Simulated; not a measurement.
# How long does CCSD(T) take for GeHSeCl3?

GeHSeCl3 (SMILES Cl[Se][GeH]([Cl])[Cl]) has 6 atoms, and is taken here as neutral and with spin multiplicity 1. A run at the CCSD(T)/def2-SVP level (123 basis functions) finished in 9.9 s, on 2 threads of an Intel Xeon 6975P-C (Granite Rapids). Every run below took under a minute.

Neighbour distances: Ge–Se 2.35 Å, Se–Cl 2.20 Å, Ge–Cl 2.14 to 2.15 Å, Ge–H 1.53 Å. Single points, run with an electronic-structure code. Each one ran with 2 threads of an Intel Xeon 6975P-C (Granite Rapids).

| Method | Basis | Energy (hartree) | Correlation energy (hartree) | Wall time | Notes |
| --- | --- | --- | --- | --- | --- |
| MP2 | def2-TZVPP (236 functions) | −5855.52667 | −1.07641 | 6.3 s | 33 frozen orbitals |
| CCSD(T) | def2-SVP (123 functions) | −5854.30996 | −0.90403 | 9.9 s | 33 frozen orbitals |

No cost ratio is given, since the runs differ in settings.

Another geometry was used too. Neighbour distances: Ge–Se 2.40 Å, Se–Cl 2.14 Å, Ge–Cl 2.11 to 2.12 Å, Ge–H 1.54 Å. Single point, computed with an electronic-structure code. Settings: def2-SVP (123 functions); no search from other starts. r²SCAN-D4 took 1.4 s on 2 threads of an Intel Xeon 6975P-C (Granite Rapids). Result: energy −5858.78720 hartree, HOMO–LUMO gap 3.01 eV.

The CCSD(T)/def2-SVP run was launched with `dft run input.yaml --threads 2 --pin off --max-ram 5220MiB --events-out events.jsonl --progress --plain --runs-dir runs`.

Times are wall-clock times, each measured once on a shared host, where other jobs can slow it. The program was a development build of December 2026, and later builds may differ in speed. Unless noted, its times include a search for a lower state from other starts. Results belong to these settings; their convergence is not shown here.
